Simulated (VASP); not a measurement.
The cost of calculations on Si2Sb5Se

The system is a crystal of composition Si2Sb5Se. A run at the r²SCAN level (8 atoms, 8×8×8 k mesh) finished in 49 min in VASP, with 1 MPI rank on an Intel Xeon Platinum 8259CL (Cascade Lake).

Cell: 8 atoms, space group I4/mmm, edges of 7.247 Å, angles of 131.4°, 131.4° and 71.1°, 26.20 Å³ per atom. Single points with forces and stress, computed with VASP 6.6.1. Settings: an 8×8×8 k mesh; no spin polarisation.

Method  Basis                     Gap (eV)  Pressure (GPa)  Largest force (eV/Å)  Wall time  Hardware
PBE     PAW (Sb, Se, Si), 500 eV  none      0.0             0.004                 5.5 min    1 MPI rank, Intel Xeon (Emerald Rapids)
r²SCAN  PAW (Sb, Se, Si), 550 eV  none      −1.1            0.068                 49 min     1 MPI rank, Intel Xeon Platinum 8259CL (Cascade Lake)

No cost ratio is given, since the runs differ in hardware and settings. The time of r²SCAN includes a first step with PBE, which took 11 min.

Each step of the r²SCAN run was launched with:
    mpirun -np 1 vasp_std > vasp.out

Times are wall-clock times, each measured once on a host shared with other jobs, which makes it rough. The results hold for the settings shown, and need not be converged.
